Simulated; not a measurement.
# C2HS at 2 levels of theory: results, times and hardware

C2HS (SMILES [C]=C[S-]) has 4 atoms, and is taken here with a charge of −1 and with spin multiplicity 1. A run at the CCSD(T)/def2-TZVPPD level (142 basis functions) needed 31 s, on 1 thread of an Intel Xeon at 2.5 GHz (Skylake/Cascade Lake). Every run below took under a minute.

Neighbour distances: C–S 1.84 Å, C–C 1.32 Å, C–H 1.10 Å. Single point, run with an electronic-structure code. Settings: def2-TZVPPD (142 functions). CCSD(T) (7 frozen orbitals) took 31 s on 1 thread of an Intel Xeon at 2.5 GHz (Skylake/Cascade Lake). Result: energy −474.31804 hartree, correlation energy −0.53662 hartree.

Neighbour distances at the start: C–S 2.02 Å, C–C 1.45 Å, C–H 1.21 Å. Geometry optimisation, computed with an electronic-structure code. Settings: def2-SVPD (75 functions). PBE-D4 took 5.5 s on 2 threads of an Intel Xeon Platinum 8223CL. Result: energy −474.48090 hartree.

The CCSD(T)/def2-TZVPPD run was launched with `dft run input.yaml --threads 1 --pin off --max-ram 2610MiB --events-out events.jsonl --progress --plain --runs-dir runs`.

Each time is the wall time of a single run on a shared host, where other jobs can slow it. The program was a development build of December 2026, and later builds may differ in speed. Unless noted, its times include a search for a lower state from other starts. The results hold for the settings shown, and need not be converged.
